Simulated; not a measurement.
Timings for C4H12BN: LDA, CCSD(T) and more

C4H12BN (SMILES BNC(C)(C)C) has 18 atoms, and is taken here as neutral and with spin multiplicity 1. A run at the CCSD(T)/def2-SVP level (144 basis functions) finished in 27 s, on 4 threads of an Arm Neoverse V2. Every run below took under a minute.

Neighbour distances include: C–N 1.46 Å, B–N 1.38 Å, C–C 1.52 to 1.53 Å, N–H 1.01 Å. Single points, computed with an electronic-structure code. Hardware for each run: 4 threads of an Arm Neoverse V2.

Method        Basis                       Energy (hartree)  Correlation energy (hartree)  HOMO–LUMO gap (eV)  Dipole (D)  Wall time  Notes
LDA           def2-TZVPP (354 functions)  −237.11723        –                             5.85                –           2.5 s
BLYP-D4       def2-TZVPP (354 functions)  −239.26814        –                             5.89                –           3.2 s
B97M-V        def2-TZVPP (354 functions)  −239.38490        –                             6.45                –           16 s
r²SCAN-D4     def2-TZVPP (354 functions)  −239.22849        –                             6.47                2.18        7.0 s      also forces
CAM-B3LYP-D4  def2-TZVPP (354 functions)  −239.25291        –                             10.49               –           6.5 s
HSE06-D4      def2-TZVPP (354 functions)  −239.07121        –                             7.31                –           6.5 s
PBE0-D4       def2-TZVPP (354 functions)  −239.08749        –                             8.09                –           5.5 s
PBE-QIDH      def2-TZVPP (354 functions)  −239.04795        –                             –                   –           13 s       6 frozen orbitals
MP2           def2-TZVPP (354 functions)  −238.74562        −1.02926                      –                   –           8.5 s      6 frozen orbitals
RPA@PBE       def2-TZVPP (354 functions)  −239.39568        −1.73702                      –                   –           13 s       6 frozen orbitals
CCSD(T)       def2-SVP (144 functions)    −238.40506        −0.94847                      –                   –           27 s       6 frozen orbitals

With matching settings and hardware, PBE-QIDH/def2-TZVPP took about 5.1 times as long as LDA/def2-TZVPP, MP2/def2-TZVPP about 3.5 times and RPA@PBE/def2-TZVPP about 5.3 times. No ratio to LDA/def2-TZVPP is drawn for r²SCAN-D4/def2-TZVPP or CCSD(T)/def2-SVP, since the runs differ in settings.

The CCSD(T)/def2-SVP run was launched with:
    dft run in.yaml --threads 4 --pin off --events-out ev --progress --plain --max-ram 11315MiB

Times are wall-clock times, each measured once on a shared host, where other jobs can slow it. The times of the program are those of a development build of December 2026. Unless noted, its times include a search for a lower state from other starts. The results hold for the settings shown, and need not be converged.
